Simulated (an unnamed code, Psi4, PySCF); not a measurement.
# What CCSD(T) cost for GeH4S2

GeH4S2 (SMILES [SH][GeH2][SH]) has 7 atoms, and is taken here as neutral and with spin multiplicity 1. A run at the CCSD(T)/def2-TZVPP level (188 basis functions) finished in 31 s in the unnamed code, on 4 threads of an Arm Neoverse V2.

Neighbour distances: Ge–S 2.22 Å, Ge–H 1.53 to 1.54 Å, S–H 1.34 Å. Single points, computed with the unnamed code. Each one ran with 4 threads of an Arm Neoverse V2.

| Method | Basis | Energy (hartree) | Correlation energy (hartree) | HOMO–LUMO gap (eV) | Dipole (D) | Wall time | Notes |
| --- | --- | --- | --- | --- | --- | --- | --- |
| LDA | def2-TZVPP (188 functions) | −2869.93252 | – | 4.60 | – | 0.65 s |  |
| BLYP-D4 | def2-TZVPP (188 functions) | −2875.91990 | – | 4.59 | – | 1.1 s |  |
| B97M-V | def2-TZVPP (188 functions) | −2875.27734 | – | 5.32 | – | 4.5 s |  |
| r²SCAN-D4 | def2-TZVPP (188 functions) | −2875.80343 | – | 5.24 | 1.58 | 2.9 s | also forces |
| BHLYP-D4 | def2-TZVPP (188 functions) | −2875.84734 | – | 8.86 | – | 1.9 s |  |
| HSE06-D4 | def2-TZVPP (188 functions) | −2875.31507 | – | 6.08 | – | 2.0 s |  |
| PBE0-D4 | def2-TZVPP (188 functions) | −2875.32987 | – | 6.85 | – | 1.8 s |  |
| B2PLYP | def2-TZVPP (188 functions) | −2875.23865 | – | – | – | 2.7 s | 19 frozen orbitals |
| MP2 | def2-QZVPP (349 functions) | −2873.81080 | −0.91140 | – | – | 9.0 s | 19 frozen orbitals |
| RPA@PBE | def2-TZVPP (188 functions) | −2873.81136 | −1.03275 | – | – | 2.3 s | 19 frozen orbitals |
| CCSD(T) | def2-TZVPP (188 functions) | −2873.52143 | −0.68680 | – | – | 31 s | 19 frozen orbitals |

With matching settings and hardware, B2PLYP/def2-TZVPP took about 2.6 times as long as BLYP-D4/def2-TZVPP, RPA@PBE/def2-TZVPP about 2.2 times and CCSD(T)/def2-TZVPP about 30 times. No ratio to BLYP-D4/def2-TZVPP is drawn for r²SCAN-D4/def2-TZVPP or MP2/def2-QZVPP, since the runs differ in settings.

Another geometry was used too. Neighbour distances: Ge–S 2.21 to 2.23 Å, Ge–H 1.53 to 1.54 Å, S–H 1.34 Å. Single points, computed with PySCF 2.14.0. Settings: def2-TZVPP (188 functions). Hardware for each run: 1 thread of an Arm Neoverse V2.

| Method | Energy (hartree) | Correlation energy (hartree) | HOMO–LUMO gap (eV) | Dipole (D) | Notes |
| --- | --- | --- | --- | --- | --- |
| PBE-D4 | −2875.20694 | – | 4.80 | 1.60 |  |
| r²SCAN-D4 | −2875.80296 | – | 5.36 | 1.69 |  |
| ωB97M-V | −2875.69421 | – | 11.04 | 1.67 |  |
| B2PLYP | −2875.23827 | – | – | – | 19 frozen orbitals |
| MP2 | −2873.45033 | −0.61566 | – | – | 19 frozen orbitals |

No ratio to PBE-D4 is drawn for the higher levels, since the runs differ in settings.

Neighbour distances: Ge–S 2.21 to 2.23 Å, Ge–H 1.53 to 1.54 Å, S–H 1.34 Å. Single points, run with Psi4 1.11. Settings: density fitting. Hardware for each run: 2 threads of an AMD EPYC 7R43 (Zen 3).

| Method | Basis | Energy (hartree) | Correlation energy (hartree) | HOMO–LUMO gap (eV) | Dipole (D) | Notes |
| --- | --- | --- | --- | --- | --- | --- |
| PBE-D4 | def2-TZVPP (188 functions) | −2875.20701 | – | 4.80 | 1.60 |  |
| r²SCAN-D4 | def2-TZVPP (188 functions) | −2875.80288 | – | 5.36 | 1.69 |  |
| ωB97M-V | def2-TZVPP (188 functions) | −2875.69418 | – | 11.05 | 1.67 |  |
| MP2 | def2-QZVPP (349 functions) | −2873.81018 | −0.91091 | – | – | 19 frozen orbitals; density fitting for correlation |
| CCSD(T) | def2-TZVPP (188 functions) | −2873.52188 | −0.68731 | – | – | 19 frozen orbitals; density fitting for correlation |

No ratio to PBE-D4/def2-TZVPP is drawn for the higher levels, since the runs differ in settings.

The CCSD(T)/def2-TZVPP (unnamed code) run was launched with `dft run in.yaml --threads 4 --pin off --events-out ev --progress --plain --max-ram 10444MiB`.

Each time is the wall time of a single run on a shared host, where other jobs can slow it. The times of the unnamed code are those of a development build of December 2026. Unless noted, its times include a search for a lower state from other starts. Results belong to these settings; their convergence is not shown here.
